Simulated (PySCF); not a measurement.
# How long does PBE0 take for C5H2FNP2?

C5H2FNP2 (SMILES N#Cc1cpc(F)pc1) has 11 atoms, and is taken here as neutral and with spin multiplicity 1. A TDDFT calculation at the PBE0/def2-SVPD level (207 basis functions) needed 36 s in PySCF, on 1 thread of an Intel Xeon Platinum 8259CL (Cascade Lake). Every run below took under a minute.

Neighbour distances include: C–P 1.73 to 1.74 Å, C–F 1.36 Å, C–N 1.15 Å, C–C 1.39 to 1.42 Å. TDDFT calculations with polarisability, run with PySCF 2.14.0 (with in-house routines). Settings: def2-SVPD (207 functions); density fitting. Each one ran with 1 thread of an Intel Xeon Platinum 8259CL (Cascade Lake).
- HCTH407 (1 singlet and 5 triplets; Tamm–Dancoff): 49 s; lowest singlet excitation 3.72 eV, HOMO–LUMO gap 3.44 eV
- PBE0 (6 singlets and 2 triplets): 36 s; lowest singlet excitation 3.99 eV, HOMO–LUMO gap 5.15 eV

No ratio is drawn from the two times, since the runs differ in settings.

Times are wall-clock times, each measured once on a shared host, where other jobs can slow it. The results hold for the settings shown, and need not be converged.
